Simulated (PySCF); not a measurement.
The cost of calculations on CH6B3F2N3O

CH6B3F2N3O (SMILES FC(F)OB1NBNBN1) has 16 atoms, and is taken here as neutral and with spin multiplicity 1. An NMR calculation at the PBE0/IGLO-II level (256 basis functions) took 32 s in PySCF, on 1 thread of an Arm Neoverse V2. Every run below took under a minute.

Neighbour distances include: C–F 1.35 to 1.37 Å, C–O 1.33 Å, B–O 1.40 Å, B–N 1.41 to 1.42 Å. NMR calculations, computed with PySCF 2.14.0 (with in-house routines). Settings: density fitting. Each run used 1 thread of an Arm Neoverse V2.

Method  Basis                     Mean C shielding (ppm)  Mean H shielding (ppm)  HOMO–LUMO gap (eV)  Wall time  Notes
BLYP    pcSseg-1 (200 functions)  51.0                    26.31                   6.10                41 s       also field gradients and fields on a grid
PBE0    IGLO-II (256 functions)   67.2                    26.48                   8.29                32 s       continuum solvent, acetonitrile

No ratio is drawn from the two times, since the runs differ in settings.

Times are wall-clock times, each measured once on a host shared with other jobs, which makes it rough. Results belong to these settings; their convergence is not shown here.
